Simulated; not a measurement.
# Timings for Si20C21O: PBE, HSE06 and more

The system is a slab of composition Si20C21O. A run at the HSE06-D3(BJ) level (42 atoms, 3×2×1 k mesh) needed 16 min, on 4 threads of an AMD EPYC (Zen 3).

Cell: 42 atoms, edges of 6.166, 8.720 and 21.666 Å, angles of 90°. Single points, computed with an electronic-structure code. Settings: a 3×2×1 k mesh; no spin polarisation.

| Method | Basis | Gap (eV) | Largest force (eV/Å) | Wall time | Hardware | Notes |
| --- | --- | --- | --- | --- | --- | --- |
| PBE | PAW, 420 eV | 0.02 | 3.359 | 12 s | 1 × NVIDIA H100 + 2 threads, AMD EPYC 7R13 (Zen 3) | also forces |
| RPBE | PAW, 420 eV | 0.02 | 3.295 | 11 s | 1 × NVIDIA H100 + 2 threads, AMD EPYC 7R13 (Zen 3) | also forces |
| r²SCAN | PAW, 500 eV | 0.09 | 3.826 | 5.7 s | 1 × NVIDIA H100 + 2 threads, AMD EPYC 7R13 (Zen 3) | also forces |
| HSE06-D3(BJ) | PAW, 420 eV | 0.55 | – | 16 min | 4 threads, AMD EPYC (Zen 3) |  |
| HSE06-D3(BJ) | PAW, 420 eV | 0.55 | – | 34 s | 1 × NVIDIA H100 + 2 threads, AMD EPYC 7R13 (Zen 3) |  |

No ratio to PBE is drawn for r²SCAN, HSE06-D3(BJ) (CPU) or HSE06-D3(BJ) (GPU), since the runs differ in hardware or settings. The gap is 0.53 eV wider with HSE06-D3(BJ) (CPU) than with PBE. The forces show that the atoms are well away from equilibrium.

The HSE06-D3(BJ) (CPU) run was launched with `dft run input.yaml --threads 4 --pin off --max-ram 8192MiB --backend cpu --events-out ev --progress --plain --runs-dir out`.

Times are wall-clock times, each measured once on a host shared with other jobs, which makes it rough. Other jobs may have used the GPU too. The program was a development build of December 2026, and later builds may differ in speed. Gaps lie between the cell's highest filled and lowest empty level on the k mesh. Results belong to these settings; their convergence is not shown here.
